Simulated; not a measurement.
# The cost of calculations on C6H6BN

C6H6BN (SMILES BC1C=CC=C1C#N) has 14 atoms, and is taken here as neutral and with spin multiplicity 1. A run at the r²SCAN-D4/def2-SVP level (142 basis functions) took 2.3 s, on 2 threads of an Intel Xeon 6975P-C (Granite Rapids). Every run below took under ten seconds.

Neighbour distances include: C–N 1.15 Å, C–C 1.35 to 1.50 Å, B–C 1.58 Å, C–H 1.07 to 1.10 Å. Single points, computed with an electronic-structure code. Each one ran with 2 threads of an Intel Xeon 6975P-C (Granite Rapids).

| Method | Basis | Energy (hartree) | HOMO–LUMO gap (eV) | Wall time | Notes |
| --- | --- | --- | --- | --- | --- |
| r²SCAN-D4 | def2-SVP (142 functions) | −311.35503 | 3.47 | 2.3 s | no search from other starts |
| HF | STO-3G (46 functions) | −305.94974 | – | 0.28 s |  |

No ratio is drawn from the two times, since the runs differ in settings.

The r²SCAN-D4/def2-SVP run was launched with `dft run input.yaml --threads 2 --pin off --max-ram 5220MiB --events-out events.jsonl --progress --plain --runs-dir runs`.

Each time is the wall time of a single run on a shared host, where other jobs can slow it. The times of the program are those of a development build of December 2026. Unless noted, its times include a search for a lower state from other starts. The results hold for the settings shown, and need not be converged.
